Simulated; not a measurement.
# What MP2 and CCSD(T) cost for In2H2Br2F2

In2H2Br2F2 has 8 atoms, and is taken here as neutral and with spin multiplicity 1. A run at the CCSD(T)/def2-SVP level (154 basis functions) needed 69 s, on 2 threads of an Intel Xeon 6975P-C (Granite Rapids). Every run below took under five minutes.

Neighbour distances include: In–In 3.48 Å, In–Br 2.53 Å, In–F 2.07 to 2.29 Å, In–H 1.70 Å. No bond of normal length joins In2HBrF2 and HBr, which come within 2.29 Å. Single points, run with an electronic-structure code. Settings: core potential. Each one ran with 2 threads of an Intel Xeon 6975P-C (Granite Rapids).

| Method | Basis | Energy (hartree) | Correlation energy (hartree) | Wall time | Notes |
| --- | --- | --- | --- | --- | --- |
| MP2 | def2-TZVPP (286 functions) | −5725.23251 | −1.63737 | 16 s | 28 frozen orbitals |
| CCSD(T) | def2-SVP (154 functions) | −5723.76605 | −1.06112 | 69 s | 28 frozen orbitals |

No ratio is drawn from the two times, since the runs differ in settings.

The CCSD(T)/def2-SVP run was launched with `dft run input.yaml --threads 2 --pin off --max-ram 6090MiB --events-out events.jsonl --progress --plain --runs-dir runs`.

Each time is the wall time of a single run on a host shared with other jobs, which makes it rough. The times of the program are those of a development build of December 2026. Unless noted, its times include a search for a lower state from other starts. The results hold for the settings shown, and need not be converged.
